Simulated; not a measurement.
# Timings for LiW32Se64: PBE, HSE06 and more

The system is a supercell of composition LiW32Se64 with a charge of −1 per cell. A run at the HSE06 level (97 atoms, 1×1×1 shifted k mesh) took 4.3 min, on one NVIDIA H100 GPU and 4 threads of an AMD EPYC 7R13 (Zen 3), building on an earlier run. Every run below took under five minutes.

Cell: 97 atoms, edges of 13.000, 13.000 and 12.826 Å, angles of 90°, 90° and 120°, 19.35 Å³ per atom. Single points with forces, run with an electronic-structure code. Settings: spin-polarised; total moment held. Each run used one NVIDIA H100 GPU and 4 threads of an AMD EPYC 7R13 (Zen 3).

| Method | Basis | k mesh | Gap (eV) | Largest force (eV/Å) | Net moment (μB) | Wall time | Notes |
| --- | --- | --- | --- | --- | --- | --- | --- |
| PBE | PAW (an earlier set), 420 eV | 2×2×2 shifted | none | 0.067 | 2.00 | 81 s | started from an earlier run; also populations, field gradients and analysis of states |
| r²SCAN | PAW (an earlier set), 500 eV | 1×1×1 shifted | none | 0.391 | 2.00 | 12 s |  |
| HSE06 | PAW (an earlier set), 420 eV | 1×1×1 shifted | – | 0.560 | – | 4.3 min | started from an earlier run; also populations, field gradients and analysis of states |

No ratio to PBE is drawn for r²SCAN or HSE06, since the runs differ in settings. At one k point in this cell, the results of HSE06 may be off.

Times are wall-clock times, each measured once on a shared host, where other jobs can slow it. Other jobs may have used the GPU too. The program was a development build of December 2026, and later builds may differ in speed. With spin, its times can include a search for a lower state. The 1×1×1 mesh is coarse, and a denser one would cost more. The results hold for the settings shown, and need not be converged.
